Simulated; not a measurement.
# Hf7TaO16 at 3 levels of theory: results, times and hardware

The system is a supercell of composition Hf7TaO16 with a charge of +1 per cell. A run at the HSE06 level (24 atoms, 1×1×1 shifted k mesh) took 15 s, on 8 threads of an Intel Xeon Platinum 8488C (Sapphire Rapids), building on an earlier run. Every run below took under a minute.

Cell: 24 atoms, edges of 7.192, 7.352 and 7.330 Å, angles of 58.7°, 60.8° and 60.5°, 11.41 Å³ per atom. Single points with forces, computed with an electronic-structure code. Settings: a 1×1×1 shifted k mesh; no spin polarisation. Hardware for each run: 8 threads of an Intel Xeon Platinum 8488C (Sapphire Rapids).
- PBE (plane waves to 550 eV with PAW (an earlier set)): 2.3 s; gap 3.97 eV, largest force 0.027 eV/Å
- r²SCAN (plane waves to 500 eV with PAW (an earlier set)): 3.1 s; gap 4.40 eV, largest force 0.137 eV/Å
- HSE06 (plane waves to 420 eV with PAW (an earlier set); started from an earlier run; also populations and analysis of states): 15 s; gap 5.58 eV, largest force 0.253 eV/Å

No ratio to PBE is drawn for r²SCAN or HSE06, since the runs differ in settings.

The HSE06 run was launched with `dft run input.yaml --threads 8 --pin off --max-ram 18841MiB --backend cpu --events-out ev --progress --plain --runs-dir out`.

Times are wall-clock times, each measured once on a shared host, where other jobs can slow it. The times of the program are those of a development build of December 2026. Gaps lie between the cell's highest filled and lowest empty level on the k mesh. The 1×1×1 mesh is coarse, and a denser one would cost more. Results belong to these settings; their convergence is not shown here.
